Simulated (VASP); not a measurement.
What PBE and HSE06 cost for RuSb2

The system is a crystal of composition RuSb2. A run at the HSE06 level (6 atoms, 3×3×3 k mesh) took 37 min in VASP, with 1 MPI rank on an Intel Xeon.

Cell: 6 atoms, space group I4/mcm, edges of 5.437 Å, angles of 107.6°, 107.6° and 113.2°, 20.55 Å³ per atom. Single point with forces and stress, computed with VASP 6.6.1. Settings: plane waves to 520 eV with PAW (Ru_pv, Sb); a 10×10×10 k mesh; no spin polarisation. PBE took 5.2 min with 1 MPI rank on an AMD EPYC 7R13 (Zen 3). Result: no gap, pressure −0.2 GPa, largest force 0.009 eV/Å.

Another cell: 6 atoms, space group I4/mcm, edges of 5.429 Å, angles of 105.6°, 105.6° and 117.5°, 20.22 Å³ per atom. Single point with forces, stress and fields on a grid, computed with VASP 6.6.1. Settings: plane waves to 400 eV with PAW (Ru_pv, Sb); a 3×3×3 k mesh; no spin polarisation. HSE06 took 37 min with 1 MPI rank on an Intel Xeon. Result: no gap, pressure −5.7 GPa, largest force 0.368 eV/Å.

The time of HSE06 includes a first step with PBE, which took 11 s.

Each step of the HSE06 run was launched with:
    mpirun -np 1 vasp_std > vasp.out

Times are wall-clock times, each measured once on a shared host, where other jobs can slow it. The 3×3×3 mesh is coarse, and a denser one would cost more. The results hold for the settings shown, and need not be converged.
